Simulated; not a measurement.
# C3H5B: results and run times by method

C3H5B (SMILES B#CCC) has 9 atoms, and is taken here as neutral and with spin multiplicity 1. A run at the B3LYP-D4/def2-TZVPP level (194 basis functions) needed 4.3 s, on 2 threads of an Arm Neoverse V1. Every run below took under a minute.

Neighbour distances: C–C 1.44 to 1.52 Å, B–C 1.40 Å, C–H 1.09 to 1.11 Å. Single points, computed with an electronic-structure code. Settings: def2-TZVPP (194 functions). Each one ran with 2 threads of an Arm Neoverse V1.

| Method | Energy (hartree) | HOMO–LUMO gap (eV) | Wall time |
| --- | --- | --- | --- |
| PBE-D4 | −141.78851 | – | 3.8 s |
| r²SCAN-D4 | −141.89109 | – | 7.0 s |
| B3LYP-D4 | −142.00425 | – | 4.3 s |
| PBE0-D4 | −141.79890 | 2.04 | 4.2 s |
| ωB97M-V | −141.90621 | – | 25 s |

With matching settings and hardware, r²SCAN-D4 took about 1.9 times as long as PBE-D4, and ωB97M-V about 6.7 times.

The B3LYP-D4 run was launched with `dft run in.yaml --threads 2 --pin off --events-out ev --progress --plain --max-ram 4352MiB`.

Times are wall-clock times, each measured once on a shared host, where other jobs can slow it. The times of the program are those of a development build of December 2026. Unless noted, its times include a search for a lower state from other starts. The results hold for the settings shown, and need not be converged.
